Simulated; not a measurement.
# Timings for BeNSF: r²SCAN, CCSD(T) and more

BeNSF (SMILES [F][Be][N]=S) has 4 atoms, and is taken here as neutral and with spin multiplicity 1. A run at the CCSD(T)/def2-TZVPP level (123 basis functions) needed 37 s, on 1 thread of an Intel Xeon at 2.5 GHz (Skylake/Cascade Lake). Every run below took under a minute.

Neighbour distances: N–S 1.54 Å, Be–F 1.40 Å, Be–N 1.50 Å. Single points, computed with an electronic-structure code. Each one ran with 1 thread of an Intel Xeon at 2.5 GHz (Skylake/Cascade Lake).
- PBE0 (def2-TZVPD, 145 functions; also forces): 9.3 s; energy −567.32327 hartree, HOMO–LUMO gap 1.61 eV, dipole 1.23 D
- CCSD(T) (def2-TZVPP, 123 functions; 7 frozen orbitals): 37 s; energy −566.89654 hartree, correlation energy −0.72767 hartree

No ratio is drawn from the two times, since the runs differ in settings.

Another geometry was used too. Neighbour distances: N–S 1.53 Å, Be–F 1.38 Å, Be–N 1.49 Å. Single point, run with an electronic-structure code. Settings: def2-SVP (55 functions); no search from other starts. r²SCAN-D4 took 22 s on 1 thread of an Intel Xeon at 2.5 GHz (Skylake/Cascade Lake). Result: energy −567.18540 hartree.

The CCSD(T)/def2-TZVPP run was launched with `dft run input.yaml --threads 1 --pin off --max-ram 2610MiB --events-out events.jsonl --progress --plain --runs-dir runs`.

Each time is the wall time of a single run on a host shared with other jobs, which makes it rough. The times of the program are those of a development build of December 2026. Unless noted, its times include a search for a lower state from other starts. The results hold for the settings shown, and need not be converged.
